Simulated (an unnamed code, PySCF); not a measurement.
C2H10Al2O2: results and run times by method

C2H10Al2O2 has 16 atoms, and is taken here as neutral and with spin multiplicity 1. A run at the CCSD(T)/def2-SVP level (142 basis functions) finished in 19 s in the unnamed code, on 4 threads of an Arm Neoverse V2.

Neighbour distances include: Al–Al 2.80 Å, Al–O 1.85 Å, C–O 1.42 Å, Al–H 1.59 Å. Single points, computed with the unnamed code. Each run used 4 threads of an Arm Neoverse V2.

Method        Basis                       Energy (hartree)  Correlation energy (hartree)  HOMO–LUMO gap (eV)  Wall time  Notes
BLYP-D4       def2-TZVPP (348 functions)  −717.72707        –                             5.22                4.1 s
revPBE-D4     def2-TZVPP (348 functions)  −717.61519        –                             5.29                4.1 s
B97M-V        def2-TZVPP (348 functions)  −717.63206        –                             5.72                17 s
r²SCAN-D4     def2-TZVPP (348 functions)  −717.60213        –                             5.88                9.0 s      also forces
CAM-B3LYP-D4  def2-TZVPP (348 functions)  −717.71375        –                             9.54                7.5 s
HSE06-D4      def2-TZVPP (348 functions)  −717.26452        –                             6.48                7.0 s
PBE0-D4       def2-TZVPP (348 functions)  −717.29015        –                             7.25                6.5 s
B2PLYP        def2-TZVPP (348 functions)  −717.37055        –                             –                   12 s       14 frozen orbitals
MP2           def2-TZVPP (348 functions)  −716.38216        −1.00284                      –                   8.0 s      14 frozen orbitals
RPA@PBE       def2-TZVPP (348 functions)  −717.00023        −1.69631                      –                   12 s       14 frozen orbitals
CCSD(T)       def2-SVP (142 functions)    −715.82964        −0.88761                      –                   19 s       14 frozen orbitals

On like hardware and at like settings, B2PLYP/def2-TZVPP took about 2.8 times as long as BLYP-D4/def2-TZVPP, MP2/def2-TZVPP about 2.0 times and RPA@PBE/def2-TZVPP about 3.0 times. No ratio to BLYP-D4/def2-TZVPP is drawn for r²SCAN-D4/def2-TZVPP or CCSD(T)/def2-SVP, since the runs differ in settings.

Another geometry was used too. Neighbour distances include: Al–Al 2.75 Å, Al–O 1.84 Å, C–O 1.42 Å, Al–H 1.54 Å. NMR calculations, computed with PySCF 2.14.0 (with in-house routines). Settings: density fitting.

Method  Basis                         Mean C shielding (ppm)  Mean H shielding (ppm)  HOMO–LUMO gap (eV)  Notes
KT2     ANO-RCC-VDZP (142 functions)  138.9                   27.70                   5.10
PBE0    pcSseg-1 (166 functions)      134.0                   27.74                   7.62                continuum solvent, chloroform

The CCSD(T)/def2-SVP run was launched with:
    dft run in.yaml --threads 4 --pin off --events-out ev --progress --plain --max-ram 11315MiB

Each time is the wall time of a single run on a host shared with other jobs, which makes it rough. The times of the unnamed code are those of a development build of December 2026. Unless noted, its times include a search for a lower state from other starts. The results hold for the settings shown, and need not be converged.
